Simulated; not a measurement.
# How long does r²SCAN take for Ge?

The system is a crystal of composition Ge. A run at the r²SCAN level (6 atoms, 8×8×10 k mesh) needed 36 s, on 4 threads of an Arm Neoverse V2, building on an earlier run. Every run below took under a minute.

Cell: 6 atoms, space group Cmcm, edges of 6.990, 6.990 and 4.064 Å, angles of 90°, 90° and 128.8°, 25.81 Å³ per atom. Single points, run with an electronic-structure code. Settings: no spin polarisation. Hardware for each run: 4 threads of an Arm Neoverse V2.
- PBE (plane waves to 420 eV with PAW; 4×4×4 mesh; also forces and stress): 2.1 s; no gap, pressure 0.1 GPa, largest force 0.019 eV/Å
- r²SCAN (plane waves to 500 eV with PAW; 8×8×10 mesh; started from an earlier run; also bands on a path): 36 s; gap 0.36 eV

No ratio is drawn from the two times, since the runs differ in settings.

The r²SCAN run was launched with `dft run input.yaml --threads 4 --pin off --max-ram 8192MiB --backend cpu --events-out ev --progress --plain --runs-dir out`.

Each time is the wall time of a single run on a host shared with other jobs, which makes it rough. The program was a development build of December 2026, and later builds may differ in speed. Gaps are read on the k mesh, which can miss the band edges. Results belong to these settings; their convergence is not shown here.
